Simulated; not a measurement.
# RbBC4N4 at 2 levels of theory: results, times and hardware

The system is a crystal of composition RbBC4N4. A run at the r²SCAN level (20 atoms, 6×6×6 k mesh) finished in 2.9 min, on 2 threads of an Intel Xeon at 2.5 GHz (Skylake/Cascade Lake).

Starting cell: 20 atoms, space group I4_1/a, edges of 8.965 Å, angles of 133.1°, 133.1° and 68.5°, 18.86 Å³ per atom. Relaxation of the atoms, run with an electronic-structure code. Further output: populations, fields on a grid and field gradients. Settings: plane waves to 420 eV with PAW; a 6×6×6 k mesh; no spin polarisation. PBE took 3.9 min on 2 threads of an Intel Xeon at 2.5 GHz (Skylake/Cascade Lake). Result: gap 6.26 eV.

Cell: 20 atoms, space group I4_1/a, edges of 8.965 Å, angles of 133.1°, 133.1° and 68.5°, 18.86 Å³ per atom. Single point with forces, stress, populations, fields on a grid and field gradients, computed with an electronic-structure code. Settings: plane waves to 500 eV with PAW; a 6×6×6 k mesh; no spin polarisation. r²SCAN took 2.9 min on 2 threads of an Intel Xeon at 2.5 GHz (Skylake/Cascade Lake). Result: gap 6.69 eV, pressure −1.3 GPa, largest force 0.913 eV/Å.

The forces show that the atoms are well away from equilibrium.

The r²SCAN run was launched with `dft run input.yaml --threads 2 --pin off --max-ram 5120MiB --backend cpu --events-out ev --progress --plain --runs-dir out`.

Each time is the wall time of a single run on a host shared with other jobs, which makes it rough. The times of the program are those of a development build of December 2026. Gaps are read on the k mesh, which can miss the band edges. Results belong to these settings; their convergence is not shown here.
